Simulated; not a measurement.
# The cost of calculations on C2NSe

C2NSe (SMILES [Se][C]1[C][N]1) has 4 atoms, and is taken here as neutral and with spin multiplicity 2. A run at the CCSD(T)/def2-SVP level (74 basis functions) finished in 11 s, on 1 thread of an Intel Xeon Platinum 8259CL (Cascade Lake).

Neighbour distances: C–Se 1.74 Å, C–N 1.30 to 1.38 Å, C–C 1.47 Å. Single points, run with an electronic-structure code. Settings: unrestricted. Hardware for each run: 1 thread of an Intel Xeon Platinum 8259CL (Cascade Lake).

| Method | Basis | Energy (hartree) | Correlation energy (hartree) | Wall time | Notes |
| --- | --- | --- | --- | --- | --- |
| MP2 | def2-TZVPP (141 functions) | −2530.64620 | −0.71521 | 15 s | 12 frozen orbitals |
| CCSD(T) | def2-SVP (74 functions) | −2530.12853 | −0.65123 | 11 s | 12 frozen orbitals |

No cost ratio is given, since the runs differ in settings.

Another geometry was used too. Neighbour distances: C–Se 1.72 Å, C–N 1.32 to 1.34 Å, C–C 1.45 Å. Single point, computed with an electronic-structure code. Settings: def2-SVP (74 functions); unrestricted; no search from other starts. r²SCAN-D4 took 3.3 s on 1 thread of an Intel Xeon Platinum 8259CL (Cascade Lake). Result: energy −2531.89513 hartree.

The CCSD(T)/def2-SVP run was launched with `dft run input.yaml --threads 1 --pin off --max-ram 2610MiB --events-out events.jsonl --progress --plain --runs-dir runs`.

Each time is the wall time of a single run on a host shared with other jobs, which makes it rough. The times of the program are those of a development build of December 2026. Unless noted, its times include a search for a lower state from other starts. The results hold for the settings shown, and need not be converged.
